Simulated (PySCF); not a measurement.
# The cost of calculations on C3H7ClGeSi

C3H7ClGeSi (SMILES [SiH3]C#[C][GeH2][CH2]Cl) has 13 atoms, and is taken here as neutral and with spin multiplicity 1. An NMR calculation at the PBE0/pcSseg-1 level (175 basis functions) took 27 s in PySCF, on 1 thread of an Arm Neoverse V2.

Neighbour distances include: Ge–C 1.90 to 1.98 Å, C–Cl 1.78 Å, Si–C 1.85 Å, C–C 1.21 Å. NMR calculations, computed with PySCF 2.14.0 (with in-house routines). Settings: pcSseg-1 (175 functions); density fitting. Hardware for each run: 1 thread of an Arm Neoverse V2.

| Method | Mean C shielding (ppm) | Mean H shielding (ppm) | HOMO–LUMO gap (eV) | Wall time | Notes |
| --- | --- | --- | --- | --- | --- |
| PBE0 | 99.9 | 27.76 | 7.32 | 27 s | also field gradients and fields on a grid |
| WP04 | 90.1 | 28.47 | 6.50 | 19 s |  |
| X3LYP | 95.1 | 27.89 | 7.03 | 26 s | also fields on a grid |

No ratio to PBE0 is drawn for WP04 or X3LYP, since the runs differ in settings.

Times are wall-clock times, each measured once on a host shared with other jobs, which makes it rough. The results hold for the settings shown, and need not be converged.
